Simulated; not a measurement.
What PBEsol and HSE06 cost for KGa31N32

The system is a supercell of composition KGa31N32 with a charge of −2 per cell. A relaxation of the atoms at the HSE06 level (64 atoms, 1×1×1 shifted k mesh) finished in 16 s, on one NVIDIA GB200 GPU and 8 threads of an Arm Neoverse V2. Every run below took under a minute.

Starting cell: 64 atoms, edges of 8.996 Å, angles of 90°, 11.38 Å³ per atom. Relaxation of the atoms, run with an electronic-structure code. Further output: populations and analysis of states. Settings: plane waves to 420 eV with PAW; a 1×1×1 shifted k mesh; no spin polarisation; symmetry off. HSE06 took 16 s on one NVIDIA GB200 GPU and 8 threads of an Arm Neoverse V2. Result: gap 3.59 eV.

Starting cell: 64 atoms, edges of 8.996 Å, angles of 90°, 11.38 Å³ per atom. Its atoms' positions may differ from those above. Relaxation of the atoms, computed with an electronic-structure code. Further output: populations. Settings: plane waves to 420 eV with PAW; a 1×1×1 shifted k mesh; no spin polarisation; symmetry off. PBEsol took 4.1 s on one NVIDIA GB200 GPU and 8 threads of an Arm Neoverse V2. Result: gap 2.18 eV.

The HSE06 run was launched with:
    dft run in.yaml --threads 8 --pin off --max-ram 118750MiB --runs-dir r --events-out ev --progress --plain --backend cuda --devices 0, --max-vram 170GiB

Times are wall-clock times, each measured once on a shared host, where other jobs can slow it. Other jobs may have used the GPU too. The times of the program are those of a development build of December 2026. Gaps lie between the cell's highest filled and lowest empty level on the k mesh. The 1×1×1 mesh is coarse, and a denser one would cost more. Results belong to these settings; their convergence is not shown here.
